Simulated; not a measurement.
# What r²SCAN and CCSD(T) cost for C6H8ClO

C6H8ClO (SMILES CO[C+]1C=CCC1Cl) has 16 atoms, and is taken here with a charge of +1 and with spin multiplicity 1. A run at the CCSD(T)/def2-SVP level (156 basis functions) finished in 48 s, on 4 threads of an Arm Neoverse V1. Every run below took under a minute.

Neighbour distances: C–Cl 1.78 Å, C–O 1.27 to 1.44 Å, C–C 1.36 to 1.53 Å, C–H 1.09 to 1.10 Å. Single points, run with an electronic-structure code. Each one ran with 4 threads of an Arm Neoverse V1.
- MP2 (def2-TZVPP, 371 functions; 12 frozen orbitals): 12 s; energy −767.45827 hartree, correlation energy −1.36768 hartree
- CCSD(T) (def2-SVP, 156 functions; 12 frozen orbitals): 48 s; energy −766.79282 hartree, correlation energy −1.20933 hartree

No ratio is drawn from the two times, since the runs differ in settings.

Another geometry was used too. Neighbour distances: C–Cl 1.82 Å, C–O 1.27 to 1.42 Å, C–C 1.35 to 1.53 Å, C–H 1.08 to 1.09 Å. Single point, computed with an electronic-structure code. Settings: def2-SVP (156 functions); no search from other starts. r²SCAN-D4 took 2.6 s on 4 threads of an Arm Neoverse V1. Result: energy −768.00618 hartree.

The CCSD(T)/def2-SVP run was launched with `dft run input.yaml --threads 4 --pin off --max-ram 7830MiB --events-out events.jsonl --progress --plain --runs-dir runs`.

Times are wall-clock times, each measured once on a shared host, where other jobs can slow it. The times of the program are those of a development build of December 2026. Unless noted, its times include a search for a lower state from other starts. Results belong to these settings; their convergence is not shown here.
